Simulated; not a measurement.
How long does HSE06 take for Ga16BN15?

The system is a supercell of composition Ga16BN15 with a charge of −1 per cell. A run at the HSE06 level (32 atoms, 1×1×1 shifted k mesh) took 2.2 min, on 8 threads of an Arm Neoverse V1, building on an earlier run. Every run below took under five minutes.

Cell: 32 atoms, edges of 6.437, 6.437 and 10.487 Å, angles of 90°, 90° and 120°, 11.76 Å³ per atom. Single points with forces, computed with an electronic-structure code. Settings: a 1×1×1 shifted k mesh; spin-polarised; total moment held. Hardware for each run: 8 threads of an Arm Neoverse V1.

Method  Basis                         Gap (eV)  Largest force (eV/Å)  Net moment (μB)  Wall time  Notes
LDA     PAW (an earlier set), 420 eV  0.43      0.103                 1.00             7.5 s
PBE     PAW (an earlier set), 550 eV  0.60      0.007                 1.00             11 s
r²SCAN  PAW (an earlier set), 500 eV  0.99      0.143                 1.00             15 s
HSE06   PAW (an earlier set), 420 eV  1.63      0.268                 1.00             2.2 min    started from an earlier run; also populations, field gradients and analysis of states

No ratio to PBE is drawn for r²SCAN or HSE06, since the runs differ in settings. From LDA to HSE06 the gap goes from 0.43 to 1.63 eV. At one k point in this cell, the results of HSE06 may be off.

The HSE06 run was launched with:
    dft run input.yaml --threads 8 --pin off --max-ram 19783MiB --backend cpu --events-out ev --progress --plain --runs-dir out

Times are wall-clock times, each measured once on a host shared with other jobs, which makes it rough. The program was a development build of December 2026, and later builds may differ in speed. With spin, its times can include a search for a lower state. Gaps lie between the cell's highest filled and lowest empty level on the k mesh. The 1×1×1 mesh is coarse, and a denser one would cost more. The results hold for the settings shown, and need not be converged.
